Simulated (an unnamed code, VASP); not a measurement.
# Si18N25 at 3 levels of theory: results, times and hardware

The system is a supercell of composition Si18N25. A run at the HSE06 level (43 atoms, 1×1×1 shifted k mesh) finished in 12 s in the unnamed code, on one NVIDIA H100 GPU and 4 threads of an AMD EPYC 7R13 (Zen 3).

Cell: 43 atoms, edges of 7.625, 7.625 and 8.731 Å, angles of 90°, 90° and 120°, 10.22 Å³ per atom. Single points with forces, populations and analysis of states, run with the unnamed code. Settings: a 1×1×1 shifted k mesh; spin-polarised; symmetry off. Each one ran with one NVIDIA H100 GPU and 4 threads of an AMD EPYC 7R13 (Zen 3).
- r²SCAN (plane waves to 500 eV with PAW): 4.8 s; gap 1.68 eV, largest force 0.215 eV/Å, net moment 1.00 μB
- HSE06 (plane waves to 420 eV with PAW): 12 s; gap 2.75 eV, largest force 0.619 eV/Å, net moment 1.00 μB

No cost ratio is given, since the runs differ in settings.

Starting cell: 43 atoms, edges of 7.625, 7.625 and 8.731 Å, angles of 90°, 90° and 120°, 10.22 Å³ per atom. Its atoms' positions may differ from those above. Relaxation of the atoms, computed with the unnamed code. Further output: populations and analysis of states. Settings: plane waves to 420 eV with PAW; a 1×1×1 shifted k mesh; spin-polarised; symmetry off; total moment held. HSE06 took 15 s on one NVIDIA GB200 GPU and 8 threads of an Arm Neoverse V2. Result: gap 2.70 eV, net moment 1.00 μB.

Cell: 43 atoms, edges of 7.625, 7.625 and 8.731 Å, angles of 90°, 90° and 120°, 10.22 Å³ per atom. Its atoms' positions may differ from those above. Single point with forces, stress and populations, run with VASP 6.6.1. Settings: plane waves to 520 eV with PAW (N, Si); a 1×1×1 shifted k mesh; spin-polarised; symmetry off; PBEsol with 1 MPI rank on a virtual AMD Turin. Result: gap 1.12 eV, pressure 1.6 GPa, largest force 0.167 eV/Å, net moment 1.00 μB.

A busy host probably lengthened the run of PBEsol.

The HSE06 (single point) run was launched with `dft run in.yaml --threads 4 --pin off --max-ram 42750MiB --runs-dir r --events-out ev --progress --plain --backend cuda --devices 0, --max-vram 37GiB`.

Each time is the wall time of a single run on a shared host, where other jobs can slow it. Other jobs may have used the GPU too. The unnamed code was a development build of December 2026, and later builds may differ in speed. With spin, its times can include a search for a lower state. Gaps lie between the cell's highest filled and lowest empty level on the k mesh. The 1×1×1 mesh is coarse, and a denser one would cost more. The results hold for the settings shown, and need not be converged.
